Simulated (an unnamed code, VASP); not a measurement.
# Timings for Pb31Te33: HSE06

The system is a supercell of composition Pb31Te33 with a charge of −2 per cell. A run at the HSE06 level (64 atoms, 1×1×1 shifted k mesh) finished in 2.2 min in the unnamed code, on one NVIDIA GB200 GPU and 8 threads of an Arm Neoverse V2.

Cell: 64 atoms, edges of 12.880 Å, angles of 90°, 33.39 Å³ per atom. Single point with forces, populations and analysis of states, computed with the unnamed code. Settings: plane waves to 420 eV with PAW; a 1×1×1 shifted k mesh; spin-polarised; symmetry off. HSE06 took 2.2 min on one NVIDIA GB200 GPU and 8 threads of an Arm Neoverse V2. Result: largest force 0.118 eV/Å.

At one k point in this cell, the results of HSE06 may be off.

Cell: 64 atoms, edges of 12.880 Å, angles of 90°, 33.39 Å³ per atom. Its atoms' positions may differ from those above. Single point with forces, stress and fields on a grid, computed with VASP 6.6.1. Settings: plane waves to 400 eV with PAW (Pb_d, Te); a 1×1×1 shifted k mesh; no spin polarisation; symmetry off; PBEsol. Result: largest force 0.085 eV/Å.

The HSE06 run was launched with `dft run in.yaml --threads 8 --pin off --max-ram 118750MiB --runs-dir r --events-out ev --progress --plain --backend cuda --devices 0, --max-vram 170GiB`.

Each time is the wall time of a single run on a host shared with other jobs, which makes it rough. Other jobs may have used the GPU too. The unnamed code was a development build of December 2026, and later builds may differ in speed. With spin, its times can include a search for a lower state. The results hold for the settings shown, and need not be converged.
